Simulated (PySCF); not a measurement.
# How long does HSE06 take for C6H10O?

C6H10O (SMILES C=CC1CCOC1) has 17 atoms, and is taken here as neutral and with spin multiplicity 1. An NMR calculation at the HSE06/pcSseg-1 level (169 basis functions) finished in 36 s in PySCF, on 1 thread of an Intel Xeon Platinum 8488C (Sapphire Rapids). Every run below took under a minute.

Neighbour distances: C–O 1.41 Å, C–C 1.32 to 1.55 Å, C–H 1.08 to 1.10 Å. NMR calculations, run with PySCF 2.14.0 (with in-house routines). Settings: pcSseg-1 (169 functions); density fitting; continuum solvent, methanol. Each one ran with 1 thread of an Intel Xeon Platinum 8488C (Sapphire Rapids).

| Method | Mean C shielding (ppm) | Mean H shielding (ppm) | HOMO–LUMO gap (eV) | Wall time |
| --- | --- | --- | --- | --- |
| KT3 | 101.5 | 27.61 | 5.22 | 27 s |
| HSE06 | 98.6 | 27.51 | 6.74 | 36 s |

At the same numerical settings on the same kind of machine, HSE06 took about 1.4 times as long as KT3.

Times are wall-clock times, each measured once on a host shared with other jobs, which makes it rough. Results belong to these settings; their convergence is not shown here.
